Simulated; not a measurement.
# Timings for CH3BF: r²SCAN and PBE0

CH3BF (SMILES C=[BH-]F) has 6 atoms, and is taken here with a charge of −1 and with spin multiplicity 3, which need not be its ground state. A run at the PBE0/def2-TZVPD level (141 basis functions) finished in 7.2 s, on 2 threads of an Arm Neoverse V2. Every run below took under ten seconds.

Neighbour distances: B–F 1.42 Å, B–C 1.45 Å, C–H 1.10 Å, B–H 1.23 Å. Single point, run with an electronic-structure code. Settings: def2-TZVPD (141 functions); unrestricted. PBE0 took 7.2 s on 2 threads of an Arm Neoverse V2. Result: energy −164.43897 hartree.

Another geometry was used too. Neighbour distances: B–F 1.43 Å, B–C 1.43 Å, C–H 1.09 Å, B–H 1.21 Å. Single point, run with an electronic-structure code. Settings: def2-SVPD (87 functions); unrestricted; no search from other starts. r²SCAN-D4 took 1.9 s on 2 threads of an Arm Neoverse V2. Result: energy −164.32191 hartree.

The PBE0/def2-TZVPD run was launched with `dft run input.yaml --threads 2 --pin off --max-ram 4350MiB --events-out events.jsonl --progress --plain --runs-dir runs`.

Times are wall-clock times, each measured once on a shared host, where other jobs can slow it. The times of the program are those of a development build of December 2026. Unless noted, its times include a search for a lower state from other starts. Results belong to these settings; their convergence is not shown here.
